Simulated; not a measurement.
Timings for GeHOClF2: BLYP, CCSD(T) and more

GeHOClF2 (SMILES [OH][Ge]([F])([F])[Cl]) has 6 atoms, and is taken here as neutral and with spin multiplicity 1. A run at the CCSD(T)/def2-TZVPP level (197 basis functions) took 67 s, on 4 threads of an Intel Xeon Platinum 8488C (Sapphire Rapids). Every run below took under five minutes.

Neighbour distances: Ge–Cl 2.09 Å, Ge–F 1.71 Å, Ge–O 1.74 Å, O–H 0.96 Å. Single points, run with an electronic-structure code. Each run used 4 threads of an Intel Xeon Platinum 8488C (Sapphire Rapids).

Method        Basis                       Energy (hartree)  Correlation energy (hartree)  HOMO–LUMO gap (eV)  Dipole (D)  Wall time  Notes
BLYP-D4       def2-TZVPP (197 functions)  −2813.04982       –                             6.03                –           1.3 s
revPBE-D4     def2-TZVPP (197 functions)  −2812.67941       –                             6.21                –           1.1 s
B97M-V        def2-TZVPP (197 functions)  −2812.40952       –                             7.03                –           3.4 s
r²SCAN-D4     def2-TZVPP (197 functions)  −2812.86054       –                             6.95                1.39        2.7 s      also forces
CAM-B3LYP-D4  def2-TZVPP (197 functions)  −2813.08668       –                             11.32               –           2.7 s
HSE06-D4      def2-TZVPP (197 functions)  −2812.31516       –                             8.11                –           2.5 s
PBE0-D4       def2-TZVPP (197 functions)  −2812.33318       –                             8.90                –           1.6 s
B2PLYP        def2-TZVPP (197 functions)  −2812.36901       –                             –                   –           3.6 s      17 frozen orbitals
MP2           def2-QZVPP (360 functions)  −2811.08136       −1.51949                      –                   –           12 s       17 frozen orbitals
RPA@PBE       def2-TZVPP (197 functions)  −2811.16688       −1.75720                      –                   –           3.0 s      17 frozen orbitals
CCSD(T)       def2-TZVPP (197 functions)  −2810.71229       −1.21893                      –                   –           67 s       17 frozen orbitals

At the same numerical settings on the same kind of machine, B2PLYP/def2-TZVPP took about 2.8 times as long as BLYP-D4/def2-TZVPP, RPA@PBE/def2-TZVPP about 2.3 times and CCSD(T)/def2-TZVPP about 52 times. No ratio to BLYP-D4/def2-TZVPP is drawn for r²SCAN-D4/def2-TZVPP or MP2/def2-QZVPP, since the runs differ in settings.

The CCSD(T)/def2-TZVPP run was launched with:
    dft run in.yaml --threads 4 --pin off --events-out ev --progress --plain --max-ram 10444MiB

Each time is the wall time of a single run on a host shared with other jobs, which makes it rough. The times of the program are those of a development build of December 2026. Unless noted, its times include a search for a lower state from other starts. Results belong to these settings; their convergence is not shown here.
